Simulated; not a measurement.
C3H4BBrN2: results and run times by method

C3H4BBrN2 (SMILES Bc1n[nH]cc1Br) has 11 atoms, and is taken here as neutral and with spin multiplicity 1. A run at the CCSD(T)/def2-SVP level (136 basis functions) took 70 s, on 2 threads of an Intel Xeon at 2.5 GHz (Skylake/Cascade Lake). Every run below took under five minutes.

Neighbour distances include: C–Br 1.87 Å, N–N 1.32 Å, C–N 1.36 to 1.37 Å, C–C 1.38 to 1.43 Å. Single points, computed with an electronic-structure code. Each one ran with 2 threads of an Intel Xeon at 2.5 GHz (Skylake/Cascade Lake).

Method   Basis                       Energy (hartree)  Correlation energy (hartree)  Wall time  Notes
MP2      def2-TZVPP (290 functions)  −2823.22210       −1.25234                      34 s       15 frozen orbitals
CCSD(T)  def2-SVP (136 functions)    −2822.47434       −1.10054                      70 s       15 frozen orbitals

No ratio is drawn from the two times, since the runs differ in settings.

Another geometry was used too. Neighbour distances include: C–Br 1.88 Å, N–N 1.32 Å, C–N 1.33 to 1.35 Å, C–C 1.37 to 1.43 Å. Single point, computed with an electronic-structure code. Settings: def2-SVP (136 functions); no search from other starts. r²SCAN-D4 took 4.8 s on 2 threads of an Intel Xeon at 2.5 GHz (Skylake/Cascade Lake). Result: energy −2824.54338 hartree, HOMO–LUMO gap 3.80 eV.

The CCSD(T)/def2-SVP run was launched with:
    dft run input.yaml --threads 2 --pin off --max-ram 5220MiB --events-out events.jsonl --progress --plain --runs-dir runs

Times are wall-clock times, each measured once on a shared host, where other jobs can slow it. The times of the program are those of a development build of December 2026. Unless noted, its times include a search for a lower state from other starts. The results hold for the settings shown, and need not be converged.
